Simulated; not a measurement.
# What r²SCAN and PBE0 cost for C2H8BeSi

C2H8BeSi (SMILES [CH3][Be][CH2][SiH3]) has 12 atoms, and is taken here as neutral and with spin multiplicity 3, which need not be its ground state. A run at the PBE0/def2-TZVPD level (211 basis functions) needed 39 s, on 2 threads of an Arm Neoverse V1.

Neighbour distances: Si–C 1.88 Å, Be–C 1.68 Å, Si–H 1.50 Å, C–H 1.11 Å. Single point, run with an electronic-structure code. Settings: def2-TZVPD (211 functions); unrestricted. PBE0 took 39 s on 2 threads of an Arm Neoverse V1. Result: energy −384.82805 hartree.

Another geometry was used too. Neighbour distances: Si–C 1.90 Å, Be–C 1.72 to 1.73 Å, Si–H 1.47 Å, C–H 1.09 Å. Single point, computed with an electronic-structure code. Settings: def2-SVP (95 functions); unrestricted; no search from other starts. r²SCAN-D4 took 6.9 s on 2 threads of an Arm Neoverse V1. Result: energy −384.79000 hartree.

The PBE0/def2-TZVPD run was launched with `dft run input.yaml --threads 2 --pin off --max-ram 4350MiB --events-out events.jsonl --progress --plain --runs-dir runs`.

Times are wall-clock times, each measured once on a host shared with other jobs, which makes it rough. The times of the program are those of a development build of December 2026. Unless noted, its times include a search for a lower state from other starts. The results hold for the settings shown, and need not be converged.
